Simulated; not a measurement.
The cost of calculations on C3H8MgSn

C3H8MgSn has 13 atoms, and is taken here as neutral and with spin multiplicity 1. A run at the r²SCAN-D4/def2-SVP level (126 basis functions) finished in 8.1 s, on 2 threads of an Intel Xeon at 2.5 GHz (Skylake/Cascade Lake). Every run below took under ten seconds.

Neighbour distances include: Mg–Sn 2.93 Å, Sn–C 2.25 Å, Mg–C 2.69 Å, C–C 1.50 Å. Single points, computed with an electronic-structure code. Each run used 2 threads of an Intel Xeon at 2.5 GHz (Skylake/Cascade Lake).

Method     Basis                     Energy (hartree)  Wall time  Notes
r²SCAN-D4  def2-SVP (126 functions)  −533.22848        8.1 s      no search from other starts; core potential
HF         STO-3G (59 functions)     −6277.16151       2.9 s

No ratio is drawn from the two times, since the runs differ in settings.

The r²SCAN-D4/def2-SVP run was launched with:
    dft run input.yaml --threads 2 --pin off --max-ram 4350MiB --events-out events.jsonl --progress --plain --runs-dir runs

Each time is the wall time of a single run on a host shared with other jobs, which makes it rough. The program was a development build of December 2026, and later builds may differ in speed. Unless noted, its times include a search for a lower state from other starts. The results hold for the settings shown, and need not be converged.
